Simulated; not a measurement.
# Ga33P31 at 2 levels of theory: results, times and hardware

The system is a supercell of composition Ga33P31 with a charge of +3 per cell. A run at the HSE06 level (64 atoms, 1×1×1 shifted k mesh) finished in 69 s, on one NVIDIA GB300 GPU and 8 threads of an Arm Neoverse V2.

Cell: 64 atoms, edges of 10.877 Å, angles of 90°, 20.11 Å³ per atom. Single point with forces, populations and analysis of states, computed with an electronic-structure code. Settings: plane waves to 420 eV with PAW; a 1×1×1 shifted k mesh; spin-polarised; symmetry off. HSE06 took 69 s on one NVIDIA GB300 GPU and 8 threads of an Arm Neoverse V2. Result: largest force 0.398 eV/Å.

At one k point in this cell, the results of HSE06 may be off.

Starting cell: 64 atoms, edges of 10.877 Å, angles of 90°, 20.11 Å³ per atom. Its atoms' positions may differ from those above. Relaxation of the atoms, run with an electronic-structure code. Further output: populations. Settings: plane waves to 420 eV with PAW; a 1×1×1 shifted k mesh; spin-polarised; symmetry off. PBEsol took 12 s on one NVIDIA GB300 GPU and 8 threads of an Arm Neoverse V2. Result: gap 0.30 eV, net moment 1.00 μB.

The HSE06 run was launched with `dft run in.yaml --threads 8 --pin off --max-ram 118750MiB --runs-dir r --events-out ev --progress --plain --backend cuda --devices 0,`.

Times are wall-clock times, each measured once on a host shared with other jobs, which makes it rough. Other jobs may have used the GPU too. The program was a development build of December 2026, and later builds may differ in speed. With spin, its times can include a search for a lower state. Gaps lie between the cell's highest filled and lowest empty level on the k mesh. The results hold for the settings shown, and need not be converged.
